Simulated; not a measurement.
# How long does r²SCAN take for C3H8N2Si?

C3H8N2Si (SMILES N#CC[SiH2]CN) has 14 atoms, and is taken here as neutral and with spin multiplicity 1. A run at the r²SCAN-D4/def2-SVP level (128 basis functions) finished in 1.4 s, on 2 threads of an Intel Xeon 6975P-C (Granite Rapids). Every run below took under ten seconds.

Neighbour distances include: Si–C 1.91 to 1.92 Å, C–N 1.15 to 1.46 Å, C–C 1.43 Å, Si–H 1.46 to 1.47 Å. Single points, computed with an electronic-structure code. Hardware for each run: 2 threads of an Intel Xeon 6975P-C (Granite Rapids).

| Method | Basis | Energy (hartree) | HOMO–LUMO gap (eV) | Wall time | Notes |
| --- | --- | --- | --- | --- | --- |
| r²SCAN-D4 | def2-SVP (128 functions) | −517.68407 | 6.01 | 1.4 s | no search from other starts |
| HF | STO-3G (42 functions) | −509.95094 | – | 0.16 s |  |

No cost ratio is given, since the runs differ in settings.

The r²SCAN-D4/def2-SVP run was launched with `dft run input.yaml --threads 2 --pin off --max-ram 5220MiB --events-out events.jsonl --progress --plain --runs-dir runs`.

Each time is the wall time of a single run on a host shared with other jobs, which makes it rough. The times of the program are those of a development build of December 2026. Unless noted, its times include a search for a lower state from other starts. The results hold for the settings shown, and need not be converged.
